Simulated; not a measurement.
Timings for Li6H6: PBE, PBE0 and more

Li6H6 has 12 atoms, and is taken here as neutral and with spin multiplicity 1. A run at the PBE0-D4/def2-TZVPD level (156 basis functions) needed 1.6 s, on 4 threads of an Arm Neoverse V1, building on an earlier run. Every run below took under ten seconds.

Neighbour distances: Li–Li 2.48 to 2.78 Å, Li–H 1.80 to 1.99 Å. Single points, computed with an electronic-structure code. Settings: def2-TZVPD (156 functions); no search from other starts; started from an earlier run. Hardware for each run: 4 threads of an Arm Neoverse V1.

Method     Energy (hartree)  HOMO–LUMO gap (eV)  Wall time
PBE-D4     −48.66869         3.95                1.4 s
r²SCAN-D4  −48.79040         4.76                2.7 s
PBE0-D4    −48.70597         5.55                1.6 s

No ratio to PBE-D4 is drawn for r²SCAN-D4 or PBE0-D4, because of a start from an earlier run.

The PBE0-D4 run was launched with:
    dft run in.yaml --threads 4 --pin off --events-out ev --progress --plain --max-ram 3916MiB

Each time is the wall time of a single run on a shared host, where other jobs can slow it. The times of the program are those of a development build of December 2026. Results belong to these settings; their convergence is not shown here.
